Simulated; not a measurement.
# What BHLYP and B3LYP cost for CH5BF

CH5BF has 8 atoms, and is taken here as neutral and with spin multiplicity 2. A geometry optimisation at the B3LYP/6-31G* level (55 basis functions) took 74 s, on 1 thread of an Arm Neoverse V1.

Neighbour distances at the start: B–C 1.55 Å, C–H 1.10 to 1.11 Å, B–H 1.20 Å. No bond of normal length joins CH5B and F, which come within 2.11 Å. Geometry optimisation, computed with an electronic-structure code. Settings: 6-31G* (55 functions); unrestricted. B3LYP took 74 s on 1 thread of an Arm Neoverse V1. Result: energy −165.70628 hartree, dipole 1.48 D.

Neighbour distances at the start: B–C 1.56 Å, C–H 1.09 Å, B–H 1.19 Å. No bond of normal length joins CH5B and F, which come within 2.11 Å. Geometry optimisation, run with an electronic-structure code. Settings: 6-31G* (55 functions); unrestricted. BHLYP took 67 s on 1 thread of an Arm Neoverse V2. Result: energy −165.61919 hartree, dipole 2.63 D.

The B3LYP run was launched with `dft run input.yaml --threads 1 --pin off --max-ram 2048MiB --backend cpu --events-out ev --progress --plain --runs-dir out`.

Each time is the wall time of a single run on a shared host, where other jobs can slow it. The times of the program are those of a development build of December 2026. Unless noted, its times include a search for a lower state from other starts. Results belong to these settings; their convergence is not shown here.
